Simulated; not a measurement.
# What PBE and CCSDT(Q) cost for CuGe

CuGe has 2 atoms, and is taken here with a charge of +1 and with spin multiplicity 5, which need not be its ground state. A run at the CCSDT(Q)/def2-SVP level (63 basis functions) needed 2.9 min, on 1 thread of an Arm Neoverse V2.

Neighbour distances: Cu–Ge 2.41 Å. Single points, run with an electronic-structure code.

| Method | Basis | Energy (hartree) | Correlation energy (hartree) | Wall time | Hardware | Notes |
| --- | --- | --- | --- | --- | --- | --- |
| LDA | def2-SVP (63 functions) | −3710.58244 | – | 9.0 s | 1 thread, Arm Neoverse V2 | unrestricted |
| PBE | def2-SVP (63 functions) | −3715.97753 | – | 21 s | 1 thread, Arm Neoverse V2 | unrestricted |
| r²SCAN | def2-SVP (63 functions) | −3716.53050 | – | 38 s | 1 thread, Arm Neoverse V2 | unrestricted |
| HF | def2-SVP (63 functions) | −3713.47252 | – | 12 s | 1 thread, Arm Neoverse V2 | unrestricted |
| B3LYP | def2-SVP (63 functions) | −3716.62989 | – | 14 s | 1 thread, Arm Neoverse V2 | unrestricted |
| PBE0 | def2-SVP (63 functions) | −3716.04405 | – | 6.0 s | 1 thread, Arm Neoverse V2 | unrestricted |
| ωB97M-V | def2-SVP (63 functions) | −3716.33838 | – | 47 s | 1 thread, Arm Neoverse V2 | unrestricted |
| B2PLYP | def2-SVP (63 functions) | −3715.78907 | – | 20 s | 1 thread, Arm Neoverse V2 | 23 frozen orbitals; unrestricted |
| RPA@PBE | def2-SVP (63 functions) | −3713.84563 | −0.45502 | 21 s | 1 thread, Arm Neoverse V2 | 23 frozen orbitals; unrestricted |
| CCSD(T) | def2-SVP (63 functions) | −3713.73178 | −0.25926 | 89 s | 1 thread, Arm Neoverse V2 | 23 frozen orbitals; unrestricted |
| CCSD(T) | def2-TZVPP (112 functions) | −3714.39609 | −0.43255 | 26 s | 1 × NVIDIA H100 + 2 threads, AMD EPYC 7R13 (Zen 3) | 23 frozen orbitals; restricted open-shell |
| CCSDT(Q) | def2-SVP (63 functions) | −3713.73342 | −0.26089 | 2.9 min | 1 thread, Arm Neoverse V2 | 23 frozen orbitals; unrestricted |

No ratio to PBE/def2-SVP is drawn for the higher levels, because of different hardware or settings or searches for a lower state. CCSDT(Q)/def2-SVP lies 1.64 millihartree below CCSD(T)/def2-SVP. The T1 diagnostic reaches 0.056, so coupled cluster is less dependable here than usual.

The CCSDT(Q)/def2-SVP run was launched with `dft run in.yaml --threads 1 --pin off --events-out ev --progress --plain --max-ram 2393MiB`.

Times are wall-clock times, each measured once on a shared host, where other jobs can slow it. Other jobs may have used the GPU too. The times of the program are those of a development build of December 2026. Unless noted, its times include a search for a lower state from other starts. Results belong to these settings; their convergence is not shown here.
